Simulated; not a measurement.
The cost of calculations on H2F2

H2F2 (SMILES FF.[H][H]) has 4 atoms, and is taken here as neutral and with spin multiplicity 1. A run at the CCSD(T)/def2-TZVPPD level (114 basis functions) needed 3.7 s, on 2 threads of an Arm Neoverse V2.

Neighbour distances: F–F 1.38 Å, H–H 0.75 Å. No bond of normal length joins H2 and F2, which come within 2.86 Å. Single points, run with an electronic-structure code. Each run used 2 threads of an Arm Neoverse V2.

Method     Basis                        Energy (hartree)  Correlation energy (hartree)  HOMO–LUMO gap (eV)  Wall time  Notes
PBE-D4     def2-TZVPPD (114 functions)  −200.59064        –                             –                   0.40 s
revPBE-D4  def2-TZVPPD (114 functions)  −200.72239        –                             –                   0.40 s
B97M-V     def2-TZVPPD (114 functions)  −200.69977        –                             –                   1.7 s
r²SCAN-D4  def2-TZVPPD (114 functions)  −200.68964        –                             –                   0.85 s
HF         STO-3G (12 functions)        −197.09203        –                             –                   0.05 s
B3LYP-D4   def2-TZVPPD (114 functions)  −200.78096        –                             –                   0.55 s
HSE06-D4   def2-TZVPPD (114 functions)  −200.57056        –                             –                   0.60 s
PBE0-D4    def2-TZVPPD (114 functions)  −200.57868        –                             8.30                0.45 s
B2PLYP     def2-TZVPPD (114 functions)  −200.66572        –                             –                   0.85 s     2 frozen orbitals
MP2        def2-QZVPPD (198 functions)  −200.50705        −0.59717                      –                   1.7 s      2 frozen orbitals
CCSD(T)    def2-TZVPPD (114 functions)  −200.48197        −0.58036                      –                   3.7 s      2 frozen orbitals

At the same numerical settings on the same kind of machine, CCSD(T)/def2-TZVPPD took about 2.2 times as long as B97M-V/def2-TZVPPD. No ratio to B97M-V/def2-TZVPPD is drawn for the other higher levels, because of different settings or a very short run.

The CCSD(T)/def2-TZVPPD run was launched with:
    dft run in.yaml --threads 2 --pin off --events-out ev --progress --plain --max-ram 5222MiB

Times are wall-clock times, each measured once on a shared host, where other jobs can slow it. The program was a development build of December 2026, and later builds may differ in speed. Unless noted, its times include a search for a lower state from other starts. The results hold for the settings shown, and need not be converged.
